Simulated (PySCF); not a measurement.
# Timings for C7H4O2: PBE and PBE0

C7H4O2 (SMILES C#Cc1cccc(=O)o1) has 13 atoms, and is taken here as neutral and with spin multiplicity 1. An NMR calculation at the PBE0/pcSseg-0 level (89 basis functions) took 6.9 s in PySCF, on 1 thread of an Arm Neoverse V1.

Neighbour distances: C–O 1.20 to 1.38 Å, C–C 1.20 to 1.45 Å, C–H 1.05 to 1.08 Å. NMR calculations, computed with PySCF 2.14.0 (with in-house routines). Settings: density fitting. Each one ran with 1 thread of an Arm Neoverse V1.
- PBE (6-31G*, 134 functions; also fields on a grid): 32 s; mean C shielding 79.5 ppm, mean H shielding 26.85 ppm, HOMO–LUMO gap 2.87 eV
- PBE0 (pcSseg-0, 89 functions): 6.9 s; mean C shielding 63.3 ppm, mean H shielding 27.35 ppm, HOMO–LUMO gap 4.67 eV

No cost ratio is given, since the runs differ in settings.

Each time is the wall time of a single run on a shared host, where other jobs can slow it. Results belong to these settings; their convergence is not shown here.
